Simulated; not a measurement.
# How long does CCSD(T) take for C3H7O?

C3H7O (SMILES CC(C)[O]) has 11 atoms, and is taken here as neutral and with spin multiplicity 4, which need not be its ground state. A run at the CCSD(T)/cc-pVDZ level (91 basis functions) took 2.0 min, on 1 thread of an Arm Neoverse V2. Every run below took under five minutes.

Neighbour distances: C–O 1.36 Å, C–C 1.52 Å, C–H 1.09 to 1.11 Å. Single points, run with an electronic-structure code. Settings: cc-pVDZ (91 functions); unrestricted. Each one ran with 1 thread of an Arm Neoverse V2.

| Method | Energy (hartree) | Correlation energy (hartree) | Wall time | Notes |
| --- | --- | --- | --- | --- |
| BLYP | −193.33856 | – | 12 s |  |
| PBE | −193.18063 | – | 11 s |  |
| r²SCAN | −193.31163 | – | 21 s |  |
| HF | −192.20840 | – | 8.1 s |  |
| B3LYP | −193.41848 | – | 18 s |  |
| CAM-B3LYP | −193.30368 | – | 20 s |  |
| PBE0 | −193.18918 | – | 18 s |  |
| MP2 | −192.78247 | −0.57407 | 4.8 s | 4 frozen orbitals |
| CCSD(T) | −192.86844 | −0.66004 | 2.0 min | 4 frozen orbitals |

No ratio to PBE is drawn for the higher levels, because of different settings or searches for a lower state. MP2 gives 87 % of the correlation energy of CCSD(T).

The CCSD(T) run was launched with `dft run input.yaml --threads 1 --pin off --max-ram 2610MiB --events-out events.jsonl --progress --plain --runs-dir runs`.

Each time is the wall time of a single run on a shared host, where other jobs can slow it. The times of the program are those of a development build of December 2026. Unless noted, its times include a search for a lower state from other starts. The results hold for the settings shown, and need not be converged.
